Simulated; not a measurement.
# WAl4 at 6 levels of theory: results, times and hardware

WAl4 has 5 atoms, and is taken here as neutral and with spin multiplicity 1. A run at the CCSD(T)/def2-TZVPP level (224 basis functions) finished in 3.6 min, on 4 threads of an Arm Neoverse V2, building on an earlier run. Every run below took under five minutes.

Neighbour distances: W–Al 2.42 to 2.51 Å, Al–Al 2.82 to 2.90 Å. Single points, run with an electronic-structure code. Settings: no search from other starts; core potential; started from an earlier run. Each one ran with 4 threads of an Arm Neoverse V2.
- BLYP-D4 (def2-TZVP, 188 functions): 2.8 s; energy −1036.78490 hartree
- PBE-D4 (def2-TZVP, 188 functions; also forces): 2.5 s; energy −1036.28701 hartree, dipole 0.48 D
- r²SCAN-D4 (def2-TZVP, 188 functions): 6.0 s; energy −1036.66729 hartree
- PBE0-D4 (def2-TZVP, 188 functions): 3.8 s; energy −1036.28293 hartree, HOMO–LUMO gap 1.01 eV
- B2PLYP (def2-TZVP, 188 functions; 20 frozen orbitals): 7.5 s; energy −1036.15631 hartree
- CCSD(T) (def2-TZVPP, 224 functions; 20 frozen orbitals): 3.6 min; energy −1034.76611 hartree, correlation energy −0.87733 hartree

No ratio to PBE-D4/def2-TZVP is drawn for the higher levels, since the runs differ in settings. The T1 diagnostic reaches 0.066, so coupled cluster is less dependable here than usual.

The CCSD(T)/def2-TZVPP run was launched with `dft run in.yaml --threads 4 --pin off --events-out ev --progress --plain --max-ram 4787MiB`.

Each time is the wall time of a single run on a shared host, where other jobs can slow it. The times of the program are those of a development build of December 2026. Results belong to these settings; their convergence is not shown here.
